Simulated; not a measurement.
Hf32PHO63 at 2 levels of theory: results, times and hardware

The system is a supercell of composition Hf32PHO63 with a charge of −1 per cell. A run at the HSE06 level (97 atoms, 1×1×1 shifted k mesh) took 2.9 min, on one NVIDIA GB300 GPU and 8 threads of an Arm Neoverse V2.

Cell: 97 atoms, edges of 10.457, 10.035 and 10.083 Å, angles of 90°, 10.91 Å³ per atom. Single point with forces, populations and analysis of states, run with an electronic-structure code. Settings: plane waves to 420 eV with PAW; a 1×1×1 shifted k mesh; spin-polarised; symmetry off. HSE06 took 2.9 min on one NVIDIA GB300 GPU and 8 threads of an Arm Neoverse V2. Result: gap 1.02 eV, largest force 0.542 eV/Å, net moment 1.00 μB.

The forces show that the atoms are well away from equilibrium.

Starting cell: 97 atoms, edges of 10.457, 10.035 and 10.083 Å, angles of 90°, 10.91 Å³ per atom. Its atoms' positions may differ from those above. Relaxation of the atoms, computed with an electronic-structure code. Further output: populations. Settings: plane waves to 420 eV with PAW; a 1×1×1 shifted k mesh; spin-polarised; symmetry off. PBEsol took 37 s on one NVIDIA GB300 GPU and 8 threads of an Arm Neoverse V2. Result: gap 0.25 eV, net moment 1.00 μB.

The HSE06 run was launched with:
    dft run in.yaml --threads 8 --pin off --max-ram 118750MiB --runs-dir r --events-out ev --progress --plain --backend cuda --devices 0,

Times are wall-clock times, each measured once on a shared host, where other jobs can slow it. Other jobs may have used the GPU too. The program was a development build of December 2026, and later builds may differ in speed. With spin, its times can include a search for a lower state. Gaps lie between the cell's highest filled and lowest empty level on the k mesh. Results belong to these settings; their convergence is not shown here.
